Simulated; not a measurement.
# The cost of calculations on C3HBF

C3HBF (SMILES [C]=C1[CH]B1F) has 6 atoms, and is taken here as neutral and with spin multiplicity 2. A run at the r²SCAN-D4/def2-SVP level (75 basis functions) needed 3.9 s, on 1 thread of an Arm Neoverse V1. Every run below took under ten seconds.

Neighbour distances: B–F 1.29 Å, C–C 1.28 to 1.42 Å, B–C 1.42 to 1.68 Å, C–H 1.06 Å. Single points, run with an electronic-structure code. Settings: unrestricted. Each one ran with 1 thread of an Arm Neoverse V1.

| Method | Basis | Energy (hartree) | Wall time | Notes |
| --- | --- | --- | --- | --- |
| r²SCAN-D4 | def2-SVP (75 functions) | −239.14802 | 3.9 s | no search from other starts |
| HF | STO-3G (26 functions) | −235.01648 | 0.36 s |  |

No cost ratio is given, since the runs differ in settings.

The r²SCAN-D4/def2-SVP run was launched with `dft run input.yaml --threads 1 --pin off --max-ram 2610MiB --events-out events.jsonl --progress --plain --runs-dir runs`.

Times are wall-clock times, each measured once on a host shared with other jobs, which makes it rough. The times of the program are those of a development build of December 2026. Unless noted, its times include a search for a lower state from other starts. The results hold for the settings shown, and need not be converged.
